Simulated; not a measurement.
# NbMo23S48: results and run times by method

The system is a supercell of composition NbMo23S48 with a charge of +1 per cell. A run at the HSE06 level (72 atoms, 1×1×1 shifted k mesh) finished in 38 s, on one NVIDIA H100 GPU and 4 threads of an AMD EPYC 7R13 (Zen 3), building on an earlier run. Every run below took under a minute.

Cell: 72 atoms, edges of 10.816, 10.816 and 12.083 Å, angles of 90°, 90° and 120°, 17.00 Å³ per atom. Single points with forces, computed with an electronic-structure code. Settings: no spin polarisation. Each run used one NVIDIA H100 GPU and 4 threads of an AMD EPYC 7R13 (Zen 3).

| Method | Basis | k mesh | Gap (eV) | Largest force (eV/Å) | Wall time | Notes |
| --- | --- | --- | --- | --- | --- | --- |
| PBE | PAW (an earlier set), 420 eV | 2×2×2 shifted | 0.19 | 0.099 | 15 s | started from an earlier run; also populations and analysis of states |
| r²SCAN | PAW (an earlier set), 500 eV | 1×1×1 shifted | 0.33 | 0.202 | 14 s |  |
| HSE06 | PAW (an earlier set), 420 eV | 1×1×1 shifted | – | 0.561 | 38 s | started from an earlier run; also populations and analysis of states |

No ratio to PBE is drawn for r²SCAN or HSE06, since the runs differ in settings. At one k point in this cell, the results of HSE06 may be off.

Times are wall-clock times, each measured once on a shared host, where other jobs can slow it. Other jobs may have used the GPU too. The times of the program are those of a development build of December 2026. Gaps lie between the cell's highest filled and lowest empty level on the k mesh. The results hold for the settings shown, and need not be converged.
